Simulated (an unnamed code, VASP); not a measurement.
# How long does B3LYP take for AgAl?

The system is a crystal of composition AgAl. A run at the B3LYP level (2 atoms, 6×6×4 k mesh) finished in 15 s in the unnamed code, on 2 threads of an Intel Xeon at 2.7 GHz.

Cell: 2 atoms, space group P-6m2, edges of 2.926, 2.926 and 4.428 Å, angles of 90°, 90° and 120°, 16.42 Å³ per atom. Single points with forces and stress, run with the unnamed code. Settings: no spin polarisation.

| Method | Basis | k mesh | Gap (eV) | Pressure (GPa) | Wall time | Hardware | Notes |
| --- | --- | --- | --- | --- | --- | --- | --- |
| PBE | PAW, 420 eV | 6×6×4 | none | 2.7 | 1.1 s | 1 thread, Arm Neoverse V2 |  |
| r²SCAN | PAW, 500 eV | 6×6×4 | none | −0.2 | 3.0 s | 2 threads, Intel Xeon Platinum 8375C (Ice Lake) | also bands on a path |
| HF | PAW, 420 eV | 5×5×3 | none | 13.9 | 11 s | 2 threads, Arm Neoverse V1 |  |
| B3LYP | PAW, 420 eV | 6×6×4 | none | 5.6 | 15 s | 2 threads, Intel Xeon at 2.7 GHz | also fields on a grid |
| HSE06 | PAW, 420 eV | 6×6×4 | none | 1.3 | 14 s | 1 × NVIDIA H100 + 2 threads, AMD EPYC 7R13 (Zen 3) | also fields on a grid |
| PBE0 | PAW, 420 eV | 6×6×4 | none | 1.2 | 25 s | 2 threads, Intel Xeon at 2.7 GHz |  |

No ratio to PBE is drawn for the higher levels, since the runs differ in hardware and settings.

The starting cell is the same as above. Relaxations of cell and atoms, run with VASP 6.6.1. Settings: plane waves to 600 eV with PAW (Ag, Al); no spin polarisation. Each one ran with 1 MPI rank on an Intel Xeon Platinum 8488C (Sapphire Rapids).

| Method | k mesh | Relaxed volume (Å³/atom) | Gap (eV) |
| --- | --- | --- | --- |
| PBEsol-D4 | 18×18×11 | 15.79 | none |
| r²SCAN | 8×8×6 | 16.43 | none |

The B3LYP run was launched with `dft run input.yaml --threads 2 --pin off --max-ram 5632MiB --backend cpu --events-out ev --progress --plain --runs-dir out`.

Each time is the wall time of a single run on a host shared with other jobs, which makes it rough. Other jobs may have used the GPU too. The times of the unnamed code are those of a development build of December 2026. The 5×5×3 mesh is coarse, and a denser one would cost more. Results belong to these settings; their convergence is not shown here.
